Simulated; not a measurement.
What revPBE and PBE0 cost for GaH4OF

GaH4OF has 7 atoms, and is taken here as neutral and with spin multiplicity 1. A geometry optimisation at the PBE0-D4/def2-SVP level (80 basis functions) finished in 30 s, on 2 threads of an Arm Neoverse V1. Every run below took under a minute.

Neighbour distances at the start: Ga–O 1.80 Å, Ga–H 1.55 to 1.56 Å, F–H 0.93 Å, O–H 0.96 Å. No bond of normal length joins GaH3O and HF, which come within 2.20 Å. Geometry optimisation, computed with an electronic-structure code. Settings: def2-SVP (80 functions). PBE0-D4 took 30 s on 2 threads of an Arm Neoverse V1. Result: energy −2101.55893 hartree, dipole 3.14 D.

Neighbour distances at the start: Ga–O 1.81 Å, Ga–H 1.57 to 1.58 Å, F–H 0.94 Å, O–H 0.98 Å. No bond of normal length joins GaH3O and HF, which come within 2.20 Å. Geometry optimisation, run with an electronic-structure code. Settings: def2-SVP (80 functions). revPBE took 27 s on 1 thread of an Arm Neoverse V2. Result: energy −2101.78406 hartree, dipole 2.84 D.

The PBE0-D4 run was launched with:
    dft run input.yaml --threads 2 --pin off --max-ram 3072MiB --backend cpu --events-out ev --progress --plain --runs-dir out

Times are wall-clock times, each measured once on a shared host, where other jobs can slow it. The times of the program are those of a development build of December 2026. Unless noted, its times include a search for a lower state from other starts. The results hold for the settings shown, and need not be converged.
